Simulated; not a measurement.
The cost of calculations on C3H6BNO

C3H6BNO (SMILES NB(O)C1C=C1) has 12 atoms, and is taken here as neutral and with spin multiplicity 1. A run at the CCSD(T)/def2-TZVPP level (270 basis functions) took 3.2 min, on 4 threads of an Arm Neoverse V2. Every run below took under five minutes.

Neighbour distances include: B–O 1.38 Å, B–N 1.41 Å, C–C 1.28 to 1.52 Å, B–C 1.56 Å. Single points, computed with an electronic-structure code. Each run used 4 threads of an Arm Neoverse V2.

Method     Basis                       Energy (hartree)  Correlation energy (hartree)  HOMO–LUMO gap (eV)  Dipole (D)  Wall time  Notes
BLYP-D4    def2-TZVPP (270 functions)  −272.79503        –                             4.83                –           1.9 s
revPBE-D4  def2-TZVPP (270 functions)  −272.81702        –                             4.86                –           1.9 s
B97M-V     def2-TZVPP (270 functions)  −272.85731        –                             5.35                –           7.5 s
r²SCAN-D4  def2-TZVPP (270 functions)  −272.71856        –                             5.24                1.89        4.1 s      also forces
HSE06-D4   def2-TZVPP (270 functions)  −272.54253        –                             6.26                –           2.6 s
PBE0-D4    def2-TZVPP (270 functions)  −272.55793        –                             7.05                –           2.5 s
ωB97X-V    def2-TZVPP (270 functions)  −272.78975        –                             11.63               –           6.5 s
PBE-QIDH   def2-TZVPP (270 functions)  −272.50900        –                             –                   –           4.9 s      6 frozen orbitals
MP2        def2-QZVPP (522 functions)  −272.31953        −1.09582                      –                   –           23 s       6 frozen orbitals
RPA@PBE    def2-TZVPP (270 functions)  −272.78030        −1.62387                      –                   –           5.0 s      6 frozen orbitals
CCSD(T)    def2-TZVPP (270 functions)  −272.31082        −1.09963                      –                   –           3.2 min    6 frozen orbitals

With matching settings and hardware, PBE-QIDH/def2-TZVPP took about 2.6 times as long as BLYP-D4/def2-TZVPP, RPA@PBE/def2-TZVPP about 2.6 times and CCSD(T)/def2-TZVPP about 100 times. No ratio to BLYP-D4/def2-TZVPP is drawn for r²SCAN-D4/def2-TZVPP or MP2/def2-QZVPP, since the runs differ in settings.

The CCSD(T)/def2-TZVPP run was launched with:
    dft run in.yaml --threads 4 --pin off --events-out ev --progress --plain --max-ram 10444MiB

Each time is the wall time of a single run on a host shared with other jobs, which makes it rough. The times of the program are those of a development build of December 2026. Unless noted, its times include a search for a lower state from other starts. The results hold for the settings shown, and need not be converged.
